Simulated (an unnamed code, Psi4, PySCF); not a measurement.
# The cost of calculations on C3H2N2

C3H2N2 has 7 atoms, and is taken here with a charge of +1 and with spin multiplicity 2. A run at the CCSD(T)/cc-pVDZ level (80 basis functions) took 2.5 min in the unnamed code, on 1 thread of an Arm Neoverse V1.

Neighbour distances: C–N 1.15 Å, C–C 1.46 Å, C–H 1.09 Å. Single points, run with the unnamed code. Settings: cc-pVDZ (80 functions); unrestricted. Hardware for each run: 1 thread of an Arm Neoverse V1.

| Method | Energy (hartree) | Correlation energy (hartree) | Wall time | Notes |
| --- | --- | --- | --- | --- |
| PBE | −224.28487 | – | 21 s |  |
| revPBE | −224.50593 | – | 22 s |  |
| r²SCAN | −224.42021 | – | 45 s |  |
| HF | −223.23043 | – | 17 s |  |
| B3LYP | −224.54409 | – | 20 s |  |
| PBE0 | −224.27606 | – | 26 s |  |
| ωB97M-V | −224.46324 | – | 3.5 min |  |
| B2PLYP | −224.32014 | – | 30 s | 5 frozen orbitals |
| MP2 | −223.85666 | −0.62623 | 22 s | 5 frozen orbitals |
| RPA@PBE | −224.21782 | −1.05053 | 38 s | 5 frozen orbitals |
| CCSD(T) | −223.92555 | −0.69512 | 2.5 min | 5 frozen orbitals |

No ratio to PBE is drawn for the higher levels, because of different settings or searches for a lower state. MP2 gives 90 % of the correlation energy of CCSD(T). The T1 diagnostic reaches 0.058, so coupled cluster is less dependable here than usual.

The geometry is the same as above. Single points, run with Psi4 1.11. Settings: cc-pVDZ (80 functions); unrestricted.

| Method | Energy (hartree) | Correlation energy (hartree) | Notes |
| --- | --- | --- | --- |
| PBE | −224.28487 | – | also forces |
| r²SCAN | −224.42021 | – | also forces |
| HF | −223.21295 | – | also forces |
| HSE06 | −224.29693 | – | also forces |
| DSD-PBEP86 | −224.06937 | – | 5 frozen orbitals; density fitting for correlation |
| MP2 | −223.85985 | −0.64691 | 5 frozen orbitals |
| MP3 | −223.88057 | −0.66762 | 5 frozen orbitals |
| CCSD(T) | −223.92871 | −0.71576 | 5 frozen orbitals |

MP2 gives 90 % of the correlation energy of CCSD(T).

Another geometry was used too. Neighbour distances: C–N 1.14 Å, C–C 1.45 Å, C–H 1.10 Å. Single points, computed with PySCF 2.14.0. Settings: cc-pVDZ (80 functions); unrestricted. Each run used 1 thread of an Arm Neoverse V2.

| Method | Energy (hartree) | Correlation energy (hartree) | Notes |
| --- | --- | --- | --- |
| PBE | −224.28048 | – |  |
| r²SCAN | −224.41640 | – |  |
| PBE0 | −224.27272 | – |  |
| B2PLYP | −224.31618 | – | 5 frozen orbitals |
| CCSD(T) | −223.92395 | −0.71351 | 5 frozen orbitals |

The CCSD(T) (unnamed code) run was launched with `dft run input.yaml --threads 1 --pin off --max-ram 3480MiB --events-out events.jsonl --progress --plain --runs-dir runs`.

Times are wall-clock times, each measured once on a host shared with other jobs, which makes it rough. The unnamed code was a development build of December 2026, and later builds may differ in speed. Unless noted, its times include a search for a lower state from other starts. Results belong to these settings; their convergence is not shown here.
